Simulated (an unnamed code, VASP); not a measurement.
GeBi: results and run times by method

The system is a crystal of composition GeBi. A relaxation of cell and atoms at the r²SCAN level (2 atoms, 12×12×12 k mesh) took 11 s in the unnamed code, on 1 thread of an AMD EPYC 9R45 (Zen 5).

Starting cell: 2 atoms, space group Fm-3m, edges of 4.170 Å, angles of 60°, 25.64 Å³ per atom. Relaxation of cell and atoms, computed with the unnamed code. Settings: plane waves to 500 eV with PAW; a 12×12×12 k mesh; no spin polarisation. r²SCAN took 11 s on 1 thread of an AMD EPYC 9R45 (Zen 5). Result: relaxed volume 26.52 Å³/atom, no gap.

Starting cell: 2 atoms, space group Fm-3m, edges of 4.248 Å, angles of 60°, 27.10 Å³ per atom. Relaxation of cell and atoms, computed with VASP 6.6.1. Settings: plane waves to 500 eV with PAW (Bi_d, Ge_d); a 16×16×16 k mesh; no spin polarisation; PBE. Result: relaxed volume 27.22 Å³/atom, no gap.

The r²SCAN run was launched with:
    dft run input.yaml --threads 1 --pin off --max-ram 2560MiB --backend cpu --events-out ev --progress --plain --runs-dir out

Each time is the wall time of a single run on a shared host, where other jobs can slow it. The times of the unnamed code are those of a development build of December 2026. The results hold for the settings shown, and need not be converged.
